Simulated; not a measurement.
# Timings for C5H4F2Se: HF and r²SCAN

C5H4F2Se (SMILES C=C1[Se]C=CC1(F)F) has 12 atoms, and is taken here as neutral and with spin multiplicity 1. A run at the r²SCAN-D4/def2-SVP level (150 basis functions) needed 2.0 s, on 4 threads of an Arm Neoverse V2. Every run below took under ten seconds.

Neighbour distances: C–Se 1.89 to 1.91 Å, C–F 1.37 Å, C–C 1.32 to 1.52 Å, C–H 1.08 Å. Single points, run with an electronic-structure code. Each run used 4 threads of an Arm Neoverse V2.

| Method | Basis | Energy (hartree) | Wall time | Notes |
| --- | --- | --- | --- | --- |
| r²SCAN-D4 | def2-SVP (150 functions) | −2793.34282 | 2.0 s | no search from other starts |
| HF | STO-3G (57 functions) | −2758.93226 | 0.24 s |  |

No ratio is drawn from the two times, since the runs differ in settings.

The r²SCAN-D4/def2-SVP run was launched with `dft run input.yaml --threads 4 --pin off --max-ram 7830MiB --events-out events.jsonl --progress --plain --runs-dir runs`.

Times are wall-clock times, each measured once on a shared host, where other jobs can slow it. The times of the program are those of a development build of December 2026. Unless noted, its times include a search for a lower state from other starts. Results belong to these settings; their convergence is not shown here.
